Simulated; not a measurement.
CH4NSSi at 6 levels of theory: results, times and hardware

CH4NSSi has 8 atoms, and is taken here with a charge of +1 and with spin multiplicity 1. A run at the CCSD(T)/def2-TZVPP level (202 basis functions) took 42 s, on 2 threads of an Intel Xeon at 2.6 GHz. Every run below took under a minute.

Neighbour distances include: C–S 1.51 Å, Si–N 1.96 Å, Si–C 1.85 Å, Si–H 1.50 Å. Single points, computed with an electronic-structure code. Settings: def2-TZVPP (202 functions). Each one ran with 2 threads of an Intel Xeon at 2.6 GHz.

Method     Energy (hartree)  Correlation energy (hartree)  HOMO–LUMO gap (eV)  Wall time  Notes
PBE-D4     −782.28330        –                             –                   1.9 s
r²SCAN-D4  −782.60151        –                             –                   3.5 s
B3LYP-D4   −782.75818        –                             –                   2.7 s
PBE0-D4    −782.33546        –                             3.33                2.9 s
ωB97M-V    −782.62437        –                             –                   7.5 s
CCSD(T)    −781.59695        −0.72141                      –                   42 s       12 frozen orbitals

With matching settings and hardware, r²SCAN-D4 took about 1.8 times as long as PBE-D4, ωB97M-V about 3.9 times and CCSD(T) about 22 times.

The CCSD(T) run was launched with:
    dft run in.yaml --threads 2 --pin off --events-out ev --progress --plain --max-ram 4352MiB

Each time is the wall time of a single run on a shared host, where other jobs can slow it. The program was a development build of December 2026, and later builds may differ in speed. Unless noted, its times include a search for a lower state from other starts. The results hold for the settings shown, and need not be converged.
